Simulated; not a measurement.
# What PBE and HSE06 cost for W17AlS35

The system is a supercell of composition W17AlS35 with a charge of +1 per cell. A run at the HSE06 level (53 atoms, 1×1×1 shifted k mesh) needed 77 s, on one NVIDIA H100 GPU and 2 threads of an AMD EPYC 7R13 (Zen 3), building on an earlier run.

Cell: 53 atoms, edges of 9.381, 9.381 and 12.165 Å, angles of 90°, 90° and 120°, 17.49 Å³ per atom. Single points with forces, run with an electronic-structure code. Settings: a 1×1×1 shifted k mesh; spin-polarised; total moment held. Hardware for each run: one NVIDIA H100 GPU and 2 threads of an AMD EPYC 7R13 (Zen 3).

| Method | Basis | Gap (eV) | Largest force (eV/Å) | Net moment (μB) | Wall time | Notes |
| --- | --- | --- | --- | --- | --- | --- |
| PBE | PAW (an earlier set), 550 eV | 0.09 | 0.032 | 2.00 | 8.1 s |  |
| r²SCAN | PAW (an earlier set), 500 eV | 0.23 | 0.331 | 2.00 | 16 s |  |
| HSE06 | PAW (an earlier set), 420 eV | – | 0.575 | – | 77 s | started from an earlier run; also populations, field gradients and analysis of states |

No ratio to PBE is drawn for r²SCAN or HSE06, since the runs differ in settings. At one k point in this cell, the results of HSE06 may be off.

Each time is the wall time of a single run on a host shared with other jobs, which makes it rough. Other jobs may have used the GPU too. The times of the program are those of a development build of December 2026. With spin, its times can include a search for a lower state. Gaps lie between the cell's highest filled and lowest empty level on the k mesh. The 1×1×1 mesh is coarse, and a denser one would cost more. The results hold for the settings shown, and need not be converged.
